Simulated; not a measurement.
# Si2HF2 at 2 levels of theory: results, times and hardware

Si2HF2 has 5 atoms, and is taken here with a charge of +1 and with spin multiplicity 1. A run at the r²SCAN-D4/def2-SVP level (69 basis functions) took 1.6 s, on 1 thread of an Intel Xeon Platinum 8259CL (Cascade Lake). Every run below took under ten seconds.

Neighbour distances: Si–Si 2.38 Å, Si–F 1.63 Å, F–H 0.94 Å. No bond of normal length joins HF and Si2F, which come within 2.55 Å. Single points, computed with an electronic-structure code. Each one ran with 1 thread of an Intel Xeon Platinum 8259CL (Cascade Lake).

| Method | Basis | Energy (hartree) | HOMO–LUMO gap (eV) | Wall time | Notes |
| --- | --- | --- | --- | --- | --- |
| r²SCAN-D4 | def2-SVP (69 functions) | −778.41198 | 0.27 | 1.6 s | no search from other starts |
| HF | STO-3G (29 functions) | −767.56550 | – | 0.26 s |  |

No ratio is drawn from the two times, since the runs differ in settings.

The r²SCAN-D4/def2-SVP run was launched with `dft run input.yaml --threads 1 --pin off --max-ram 2610MiB --events-out events.jsonl --progress --plain --runs-dir runs`.

Each time is the wall time of a single run on a host shared with other jobs, which makes it rough. The times of the program are those of a development build of December 2026. Unless noted, its times include a search for a lower state from other starts. Results belong to these settings; their convergence is not shown here.
